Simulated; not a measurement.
Au2TeS3 at 2 levels of theory: results, times and hardware

The system is a crystal of composition Au2TeS3. A run at the r²SCAN level (6 atoms, 10×10×10 k mesh) finished in 2.1 min, on 1 thread of an Arm Neoverse V1. Every run below took under five minutes.

Cell: 6 atoms, space group Immm, edges of 6.558 Å, angles of 145.8°, 130° and 62°, 20.05 Å³ per atom. Single points with forces and stress, computed with an electronic-structure code. Settings: a 10×10×10 k mesh; no spin polarisation. Each one ran with 1 thread of an Arm Neoverse V1.

Method  Basis        Gap (eV)  Pressure (GPa)  Largest force (eV/Å)  Wall time  Notes
PBE     PAW, 420 eV  none      0.0             0.000                 3.4 min    also bands on a path, DOS, Bader charges, populations and fields on a grid
r²SCAN  PAW, 500 eV  none      −1.5            0.035                 2.1 min

No cost ratio is given, since the runs differ in settings.

The r²SCAN run was launched with:
    dft run input.yaml --threads 1 --pin off --max-ram 2560MiB --backend cpu --events-out ev --progress --plain --runs-dir out

Times are wall-clock times, each measured once on a host shared with other jobs, which makes it rough. The times of the program are those of a development build of December 2026. The results hold for the settings shown, and need not be converged.
